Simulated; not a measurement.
What r²SCAN and CCSD(T) cost for C4H8N2Si

C4H8N2Si (SMILES Cc1cc([SiH3])[nH]n1) has 15 atoms, and is taken here as neutral and with spin multiplicity 1. A run at the CCSD(T)/def2-SVP level (142 basis functions) took 15 s, on 2 threads of an Intel Xeon 6975P-C (Granite Rapids). Every run below took under a minute.

Neighbour distances include: Si–C 1.87 Å, N–N 1.32 Å, C–N 1.33 to 1.36 Å, C–C 1.39 to 1.49 Å. Single points, computed with an electronic-structure code. Each one ran with 2 threads of an Intel Xeon 6975P-C (Granite Rapids).

Method   Basis                       Energy (hartree)  Correlation energy (hartree)  Wall time  Notes
MP2      def2-TZVPP (340 functions)  −555.22774        −1.18416                      9.6 s      11 frozen orbitals
CCSD(T)  def2-SVP (142 functions)    −554.70607        −1.06031                      15 s       11 frozen orbitals

No ratio is drawn from the two times, since the runs differ in settings.

Another geometry was used too. Neighbour distances include: Si–C 1.87 Å, N–N 1.33 Å, C–N 1.33 to 1.36 Å, C–C 1.38 to 1.49 Å. Single point, run with an electronic-structure code. Settings: def2-SVP (142 functions); no search from other starts. r²SCAN-D4 took 1.7 s on 2 threads of an Intel Xeon 6975P-C (Granite Rapids). Result: energy −555.75271 hartree, HOMO–LUMO gap 5.44 eV.

The CCSD(T)/def2-SVP run was launched with:
    dft run input.yaml --threads 2 --pin off --max-ram 5220MiB --events-out events.jsonl --progress --plain --runs-dir runs

Times are wall-clock times, each measured once on a shared host, where other jobs can slow it. The program was a development build of December 2026, and later builds may differ in speed. Unless noted, its times include a search for a lower state from other starts. The results hold for the settings shown, and need not be converged.
